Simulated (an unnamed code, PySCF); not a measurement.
# Timings for C4H7BrO2: r²SCAN and more

C4H7BrO2 (SMILES COC(C)C(=O)Br) has 14 atoms, and is taken here as neutral and with spin multiplicity 1.

Neighbour distances: C–Br 1.98 Å, C–O 1.18 to 1.41 Å, C–C 1.51 to 1.53 Å, C–H 1.09 to 1.10 Å. Single points, run with the unnamed code. Each run used 4 threads of an Arm Neoverse V1.

| Method | Basis | Energy (hartree) | Wall time | Notes |
| --- | --- | --- | --- | --- |
| r²SCAN-D4 | def2-SVP (151 functions) | −2880.51832 | 2.4 s | no search from other starts |
| HF | STO-3G (55 functions) | −2846.03661 | 0.26 s |  |

No cost ratio is given, since the runs differ in settings.

Neighbour distances: C–Br 1.98 Å, C–O 1.18 to 1.41 Å, C–C 1.51 to 1.53 Å, C–H 1.09 to 1.10 Å. TDDFT calculation with polarisability, run with PySCF 2.14.0 (with in-house routines). Settings: def2-SVPD (223 functions); density fitting; PBE0 (6 singlets and 2 triplets). Result: lowest singlet excitation 4.77 eV, HOMO–LUMO gap 6.59 eV.

The r²SCAN-D4/def2-SVP run was launched with `dft run input.yaml --threads 4 --pin off --max-ram 7830MiB --events-out events.jsonl --progress --plain --runs-dir runs`.

Each time is the wall time of a single run on a shared host, where other jobs can slow it. The unnamed code was a development build of December 2026, and later builds may differ in speed. Unless noted, its times include a search for a lower state from other starts. The results hold for the settings shown, and need not be converged.
